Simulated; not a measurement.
C2H3AlO at 2 levels of theory: results, times and hardware

C2H3AlO has 7 atoms, and is taken here with a charge of −1 and with spin multiplicity 2. A run at the PBE0/def2-TZVPD level (184 basis functions) finished in 4.8 s, on 1 thread of an Intel Xeon Platinum 8488C (Sapphire Rapids). Every run below took under a minute.

Neighbour distances include: Al–O 1.70 Å, Al–C 1.91 Å, C–C 1.23 Å, Al–H 1.57 Å. Single point, run with an electronic-structure code. Settings: def2-TZVPD (184 functions); unrestricted; no search from other starts. PBE0 took 4.8 s on 1 thread of an Intel Xeon Platinum 8488C (Sapphire Rapids). Result: energy −395.42994 hartree.

Another geometry was used too. Neighbour distances include: Al–O 1.69 Å, Al–C 1.91 Å, C–C 1.21 Å, Al–H 1.57 Å. Single point with forces, run with an electronic-structure code. Settings: cc-pVTZ (166 functions); unrestricted; scalar-relativistic. HSE06-D3(BJ)-ATM took 13 s on 2 threads of an Intel Xeon Platinum 8259CL (Cascade Lake). Result: energy −395.87841 hartree.

The PBE0/def2-TZVPD run was launched with:
    dft run input.yaml --threads 1 --pin off --max-ram 2610MiB --events-out events.jsonl --progress --plain --runs-dir runs

Each time is the wall time of a single run on a host shared with other jobs, which makes it rough. The times of the program are those of a development build of December 2026. Unless noted, its times include a search for a lower state from other starts. The results hold for the settings shown, and need not be converged.
